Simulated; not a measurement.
# Timings for CaCl2: PBEsol and r²SCAN

The system is a periodic cell of composition CaCl2. A relaxation of the atoms at the r²SCAN level (24 atoms, 2×2×2 shifted k mesh) finished in 19 s, on 8 threads of an AMD EPYC 9R45 (Zen 5). Every run below took under a minute.

Starting cell: 24 atoms, space group P1, edges of 9.011, 9.011 and 10.397 Å, angles of 114.6°, 114.6° and 92.2°, 28.09 Å³ per atom. Relaxation of the atoms, computed with an electronic-structure code. Settings: plane waves to 500 eV with PAW; a 2×2×2 shifted k mesh; no spin polarisation. r²SCAN took 19 s on 8 threads of an AMD EPYC 9R45 (Zen 5). Result: gap 6.22 eV.

Starting cell: 24 atoms, space group P1, edges of 8.922, 8.922 and 10.318 Å, angles of 114.6°, 114.6° and 92.1°, 27.35 Å³ per atom. Relaxation of the atoms, run with an electronic-structure code. Settings: plane waves to 420 eV with PAW; a 2×2×2 shifted k mesh; no spin polarisation. PBEsol took 24 s on 8 threads of an AMD EPYC 7R43 (Zen 3). Result: gap 5.56 eV.

The r²SCAN run was launched with `dft run input.yaml --threads 8 --pin off --max-ram 16384MiB --backend cpu --events-out ev --progress --plain --runs-dir out`.

Times are wall-clock times, each measured once on a host shared with other jobs, which makes it rough. The times of the program are those of a development build of December 2026. Gaps are read on the k mesh, which can miss the band edges. The results hold for the settings shown, and need not be converged.
